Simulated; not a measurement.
# How long does PBE0 take for C2H3OSi?

C2H3OSi has 7 atoms, and is taken here with a charge of +1 and with spin multiplicity 1. A geometry optimisation at the PBE0-D4/def2-TZVP level (148 basis functions) finished in 1.7 min, on 2 threads of an Arm Neoverse V1.

Neighbour distances at the start: Si–C 1.70 to 1.85 Å, C–O 1.46 Å, O–H 0.99 to 1.00 Å, C–H 1.10 Å. Geometry optimisation, run with an electronic-structure code. Settings: def2-TZVP (148 functions). PBE0-D4 took 1.7 min on 2 threads of an Arm Neoverse V1. Result: energy −442.10875 hartree.

Neighbour distances at the start: Si–C 1.58 to 1.83 Å, C–O 1.29 Å, O–H 0.97 Å, C–H 1.06 Å. Geometry optimisation, computed with an electronic-structure code. Settings: def2-SVP (75 functions). PBE-D4 took 20 s on 2 threads of an Arm Neoverse V1. Result: energy −441.62426 hartree.

The PBE0-D4/def2-TZVP run was launched with `dft run in.yaml --threads 2 --pin off --events-out ev --progress --plain --max-ram 4352MiB`.

Each time is the wall time of a single run on a shared host, where other jobs can slow it. The program was a development build of December 2026, and later builds may differ in speed. Unless noted, its times include a search for a lower state from other starts. The results hold for the settings shown, and need not be converged.
